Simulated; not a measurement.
What PBE and CCSD(T) cost for LiBSiH5S

LiBSiH5S has 9 atoms, and is taken here with a charge of +1 and with spin multiplicity 1. A run at the CCSD(T)/def2-TZVPP level (204 basis functions) needed 47 s, on 2 threads of an Arm Neoverse V2. Every run below took under a minute.

Neighbour distances include: B–S 1.90 Å, B–Si 1.95 Å, Li–Si 2.46 Å, Li–B 2.38 Å. Single points, run with an electronic-structure code. Settings: def2-TZVPP (204 functions). Hardware for each run: 2 threads of an Arm Neoverse V2.

Method     Energy (hartree)  Correlation energy (hartree)  HOMO–LUMO gap (eV)  Wall time  Notes
PBE-D4     −722.43888        –                             –                   2.4 s
r²SCAN-D4  −722.74629        –                             –                   5.5 s
B3LYP-D4   −722.88608        –                             –                   3.1 s
PBE0-D4    −722.51076        –                             4.40                3.3 s
ωB97M-V    −722.74397        –                             –                   11 s
CCSD(T)    −721.81277        −0.53764                      –                   47 s       11 frozen orbitals

With matching settings and hardware, r²SCAN-D4 took about 2.3 times as long as PBE-D4, ωB97M-V about 4.4 times and CCSD(T) about 19 times.

The CCSD(T) run was launched with:
    dft run in.yaml --threads 2 --pin off --events-out ev --progress --plain --max-ram 4352MiB

Times are wall-clock times, each measured once on a shared host, where other jobs can slow it. The times of the program are those of a development build of December 2026. Unless noted, its times include a search for a lower state from other starts. Results belong to these settings; their convergence is not shown here.
